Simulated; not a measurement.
# YCl: results and run times by method

YCl (SMILES [Cl][Y]) has 2 atoms, and is taken here as neutral and with spin multiplicity 1. A run at the CCSD(T)/def2-QZVPP level (151 basis functions) finished in 13 s, on 2 threads of an AMD EPYC 7R13 (Zen 3). Every run below took under a minute.

Neighbour distances: Y–Cl 2.38 Å. Single points, run with an electronic-structure code. Settings: core potential. Each one ran with 2 threads of an AMD EPYC 7R13 (Zen 3).

| Method | Basis | Energy (hartree) | Correlation energy (hartree) | HOMO–LUMO gap (eV) | Dipole (D) | Wall time | Notes |
| --- | --- | --- | --- | --- | --- | --- | --- |
| LDA | def2-TZVPP (98 functions) | −496.96235 | – | 1.05 | – | 1.7 s |  |
| revPBE-D4 | def2-TZVPP (98 functions) | −498.50986 | – | 1.06 | – | 2.9 s |  |
| B97M-V | def2-TZVPP (98 functions) | −498.45449 | – | 1.19 | – | 14 s |  |
| r²SCAN-D4 | def2-TZVPP (98 functions) | −498.53667 | – | 1.29 | 2.40 | 6.0 s | also forces |
| CAM-B3LYP-D4 | def2-TZVPP (98 functions) | −498.54248 | – | 4.99 | – | 1.5 s |  |
| HSE06-D4 | def2-TZVPP (98 functions) | −498.38975 | – | 1.98 | – | 1.3 s |  |
| PBE0-D4 | def2-TZVPP (98 functions) | −498.39871 | – | 2.74 | – | 1.1 s |  |
| PBE-QIDH | def2-TZVPP (98 functions) | −498.26054 | – | – | – | 1.7 s | 5 frozen orbitals |
| RPA@PBE | def2-TZVPP (98 functions) | −498.10772 | −0.68342 | – | – | 5.0 s | 5 frozen orbitals |
| CCSD(T) | def2-TZVPP (98 functions) | −497.91606 | −0.46693 | – | – | 4.2 s | 5 frozen orbitals |
| CCSD(T) | def2-QZVPP (151 functions) | −498.00414 | −0.54087 | – | – | 13 s | 5 frozen orbitals |

No ratio to LDA/def2-TZVPP is drawn for the higher levels, because of different settings or possibly different loads on the hosts.

The CCSD(T)/def2-QZVPP run was launched with `dft run in.yaml --threads 2 --pin off --events-out ev --progress --plain --max-ram 32768MiB --backend cpu`.

Times are wall-clock times, each measured once on a host shared with other jobs, which makes it rough. The program was a development build of December 2026, and later builds may differ in speed. Unless noted, its times include a search for a lower state from other starts. The results hold for the settings shown, and need not be converged.
